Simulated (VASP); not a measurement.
# LaZr7O16 at 2 levels of theory: results, times and hardware

The system is a supercell of composition LaZr7O16 with a charge of −1 per cell. A run at the r²SCAN level (24 atoms, 3×3×3 k mesh) finished in 17 min in VASP, with 1 MPI rank on an AMD EPYC 9R14 (Zen 4).

Cell: 24 atoms, edges of 7.199 Å, angles of 60°, 10.99 Å³ per atom. Single points with forces and stress, computed with VASP 6.6.1. Settings: plane waves to 520 eV with PAW (La, O, Zr_sv); a 3×3×3 k mesh; no spin polarisation. Each run used 1 MPI rank on an AMD EPYC 9R14 (Zen 4).
- PBE (also fields on a grid): 5.6 min; largest force 0.029 eV/Å
- r²SCAN (also field gradients): 17 min; largest force 0.028 eV/Å

No ratio is drawn from the two times, since the runs differ in settings. The time of r²SCAN includes a first step with PBE, which took 3.9 min.

Each step of the r²SCAN run was launched with `mpirun -np 1 vasp_std > vasp.out`.

Times are wall-clock times, each measured once on a shared host, where other jobs can slow it. The results hold for the settings shown, and need not be converged.
